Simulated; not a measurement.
# CH3NaSeSi: results and run times by method

CH3NaSeSi (SMILES C[Si]1=[Se+][Na-]1) has 7 atoms, and is taken here as neutral and with spin multiplicity 1. A run at the CCSD(T)/def2-SVP level (94 basis functions) needed 28 s, on 1 thread of an AMD EPYC (Zen 3).

Neighbour distances include: Si–Se 2.21 Å, Na–Se 2.72 Å, Na–Si 2.78 Å, Si–C 1.90 Å. Single points, run with an electronic-structure code. Each one ran with 1 thread of an AMD EPYC (Zen 3).
- PBE0 (def2-TZVPD, 199 functions; also forces): 33 s; energy −2892.77129 hartree, HOMO–LUMO gap 3.60 eV, dipole 6.52 D
- MP2 (def2-TZVPP, 195 functions; 16 frozen orbitals): 29 s; energy −2891.04551 hartree, correlation energy −0.72609 hartree
- CCSD(T) (def2-SVP, 94 functions; 16 frozen orbitals): 28 s; energy −2890.33393 hartree, correlation energy −0.51511 hartree

No ratio to PBE0/def2-TZVPD is drawn for MP2/def2-TZVPP or CCSD(T)/def2-SVP, since the runs differ in settings.

Another geometry was used too. Neighbour distances include: Si–Se 2.25 Å, Na–Se 2.62 Å, Na–Si 2.83 Å, Si–C 1.91 Å. Single point, run with an electronic-structure code. Settings: def2-SVP (94 functions); no search from other starts. r²SCAN-D4 took 7.8 s on 1 thread of an AMD EPYC (Zen 3). Result: energy −2892.74498 hartree.

The CCSD(T)/def2-SVP run was launched with `dft run input.yaml --threads 1 --pin off --max-ram 2610MiB --events-out events.jsonl --progress --plain --runs-dir runs`.

Times are wall-clock times, each measured once on a shared host, where other jobs can slow it. The times of the program are those of a development build of December 2026. Unless noted, its times include a search for a lower state from other starts. The results hold for the settings shown, and need not be converged.
